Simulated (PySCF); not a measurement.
# How long does PBE0 take for C6H12O2Si?

C6H12O2Si (SMILES CC(=O)OC1CC[SiH2]C1) has 21 atoms, and is taken here as neutral and with spin multiplicity 1. An NMR calculation at the PBE0/pcSseg-1 level (220 basis functions) finished in 85 s in PySCF, on 1 thread of an Arm Neoverse N1. Every run below took under five minutes.

Neighbour distances include: Si–C 1.90 Å, C–O 1.20 to 1.43 Å, C–C 1.50 to 1.53 Å, Si–H 1.50 Å. NMR calculations, computed with PySCF 2.14.0 (with in-house routines). Settings: pcSseg-1 (220 functions); density fitting. Each one ran with 1 thread of an Arm Neoverse N1.

| Method | Mean C shielding (ppm) | Mean H shielding (ppm) | HOMO–LUMO gap (eV) | Wall time | Notes |
| --- | --- | --- | --- | --- | --- |
| KT2 | 130.5 | 28.98 | 5.67 | 1.7 min |  |
| PBE0 | 129.7 | 29.02 | 8.27 | 85 s | continuum solvent, dimethylsulfoxide |

No cost ratio is given, since the runs differ in settings.

Times are wall-clock times, each measured once on a shared host, where other jobs can slow it. Results belong to these settings; their convergence is not shown here.
